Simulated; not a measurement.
# Timings for Si4H4: HF and r²SCAN

Si4H4 (SMILES [SiH][Si]#[Si][SiH3]) has 8 atoms, and is taken here as neutral and with spin multiplicity 1. A run at the r²SCAN-D4/def2-SVP level (92 basis functions) took 4.8 s, on 1 thread of an Intel Xeon at 2.5 GHz (Skylake/Cascade Lake). Every run below took under ten seconds.

Neighbour distances: Si–Si 2.21 to 2.29 Å, Si–H 1.47 to 1.51 Å. Single points, computed with an electronic-structure code. Hardware for each run: 1 thread of an Intel Xeon at 2.5 GHz (Skylake/Cascade Lake).
- r²SCAN-D4 (def2-SVP, 92 functions; no search from other starts): 4.8 s; energy −1159.76576 hartree, HOMO–LUMO gap 1.61 eV
- HF (STO-3G, 40 functions): 0.78 s; energy −1144.52435 hartree

No cost ratio is given, since the runs differ in settings.

The r²SCAN-D4/def2-SVP run was launched with `dft run input.yaml --threads 1 --pin off --max-ram 2610MiB --events-out events.jsonl --progress --plain --runs-dir runs`.

Each time is the wall time of a single run on a shared host, where other jobs can slow it. The program was a development build of December 2026, and later builds may differ in speed. Unless noted, its times include a search for a lower state from other starts. Results belong to these settings; their convergence is not shown here.
